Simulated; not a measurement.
# What PBE and r²SCAN cost for InAl3As4

The system is a periodic cell of composition InAl3As4. A relaxation of cell and atoms at the r²SCAN level (16 atoms, 4×4×4 k mesh) needed 2.4 min, on 8 threads of an Intel Xeon Platinum 8488C (Sapphire Rapids). Every run below took under five minutes.

Starting cell: 16 atoms, space group P1, edges of 7.055, 7.055 and 8.146 Å, angles of 90°, 106.8° and 99.6°, 23.89 Å³ per atom. Relaxations of cell and atoms, computed with an electronic-structure code. Settings: a 4×4×4 k mesh; no spin polarisation.

| Method | Basis | Relaxed volume (Å³/atom) | Gap (eV) | Wall time | Hardware |
| --- | --- | --- | --- | --- | --- |
| PBE | PAW (an earlier set), 420 eV | 24.87 | 1.10 | 44 s | 8 threads, Intel Xeon 6975P-C (Granite Rapids) |
| PBEsol | PAW (an earlier set), 420 eV | 24.05 | 1.25 | 43 s | 8 threads, Intel Xeon 6975P-C (Granite Rapids) |
| r²SCAN | PAW (an earlier set), 500 eV | 24.14 | 1.81 | 2.4 min | 8 threads, Intel Xeon Platinum 8488C (Sapphire Rapids) |

No ratio to PBE is drawn for r²SCAN, since the runs differ in hardware and settings.

The r²SCAN run was launched with `dft run input.yaml --threads 8 --pin off --max-ram 22528MiB --backend cpu --events-out ev --progress --plain --runs-dir out`.

Each time is the wall time of a single run on a host shared with other jobs, which makes it rough. The program was a development build of December 2026, and later builds may differ in speed. Gaps are read on the k mesh, which can miss the band edges. The results hold for the settings shown, and need not be converged.
